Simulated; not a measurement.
# The cost of calculations on AgBF3

AgBF3 has 5 atoms, and is taken here with a charge of +1 and with spin multiplicity 1. A run at the CCSD(T)/def2-TZVPPD level (213 basis functions) finished in 2.7 min, on 4 threads of an Arm Neoverse V2.

Neighbour distances: Ag–F 2.48 to 2.49 Å, B–F 1.28 to 1.33 Å. Single points, computed with an electronic-structure code. Settings: def2-TZVPPD (213 functions); core potential. Each one ran with 4 threads of an Arm Neoverse V2.

| Method | Energy (hartree) | Correlation energy (hartree) | HOMO–LUMO gap (eV) | Wall time | Notes |
| --- | --- | --- | --- | --- | --- |
| PBE-D4 | −471.09703 | – | – | 1.4 s |  |
| r²SCAN-D4 | −471.32339 | – | – | 3.0 s |  |
| B3LYP-D4 | −471.47258 | – | – | 2.2 s |  |
| PBE0-D4 | −471.09255 | – | 7.19 | 2.0 s |  |
| ωB97M-V | −471.28261 | – | – | 7.0 s |  |
| CCSD(T) | −470.71241 | −1.48044 | – | 2.7 min | 4 frozen orbitals |

On like hardware and at like settings, r²SCAN-D4 took about 2.1 times as long as PBE-D4, ωB97M-V about 5.0 times and CCSD(T) about 120 times.

The CCSD(T) run was launched with `dft run in.yaml --threads 4 --pin off --events-out ev --progress --plain --max-ram 9574MiB`.

Times are wall-clock times, each measured once on a host shared with other jobs, which makes it rough. The program was a development build of December 2026, and later builds may differ in speed. Unless noted, its times include a search for a lower state from other starts. The results hold for the settings shown, and need not be converged.
